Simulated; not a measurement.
Si3H5O: results and run times by method

Si3H5O (SMILES O1[SiH][SiH2][SiH2]1) has 9 atoms, and is taken here as neutral and with spin multiplicity 2. A run at the r²SCAN-D4/def2-SVP level (93 basis functions) needed 1.5 s, on 2 threads of an Intel Xeon 6975P-C (Granite Rapids). Every run below took under ten seconds.

Neighbour distances: Si–Si 2.33 to 2.35 Å, Si–O 1.65 to 1.69 Å, Si–H 1.46 to 1.48 Å. Single points, run with an electronic-structure code. Settings: unrestricted. Each run used 2 threads of an Intel Xeon 6975P-C (Granite Rapids).

Method     Basis                    Energy (hartree)  Wall time  Notes
r²SCAN-D4  def2-SVP (93 functions)  −946.25428        1.5 s      no search from other starts
HF         STO-3G (37 functions)    −933.53488        0.14 s

No ratio is drawn from the two times, since the runs differ in settings.

The r²SCAN-D4/def2-SVP run was launched with:
    dft run input.yaml --threads 2 --pin off --max-ram 4350MiB --events-out events.jsonl --progress --plain --runs-dir runs

Times are wall-clock times, each measured once on a shared host, where other jobs can slow it. The times of the program are those of a development build of December 2026. Unless noted, its times include a search for a lower state from other starts. Results belong to these settings; their convergence is not shown here.
